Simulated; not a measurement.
# CoAl4 at 2 levels of theory: results, times and hardware

The system is a crystal of composition CoAl4. A run at the r²SCAN level (10 atoms, 6×6×6 k mesh) took 19 s, on 1 thread of an Intel Xeon Platinum 8488C (Sapphire Rapids). Every run below took under a minute.

Cell: 10 atoms, space group R-3c, edges of 5.389 Å, angles of 85.1°, 15.49 Å³ per atom. Single points with forces and stress, computed with an electronic-structure code. Settings: a 6×6×6 k mesh; no spin polarisation. Each run used 1 thread of an Intel Xeon Platinum 8488C (Sapphire Rapids).
- PBE (plane waves to 420 eV with PAW): 8.1 s; no gap, pressure 0.0 GPa, largest force 0.004 eV/Å
- r²SCAN (plane waves to 500 eV with PAW): 19 s; no gap, pressure −2.8 GPa, largest force 0.046 eV/Å

No ratio is drawn from the two times, since the runs differ in settings.

The r²SCAN run was launched with `dft run input.yaml --threads 1 --pin off --max-ram 2560MiB --backend cpu --events-out ev --progress --plain --runs-dir out`.

Each time is the wall time of a single run on a host shared with other jobs, which makes it rough. The program was a development build of December 2026, and later builds may differ in speed. The results hold for the settings shown, and need not be converged.
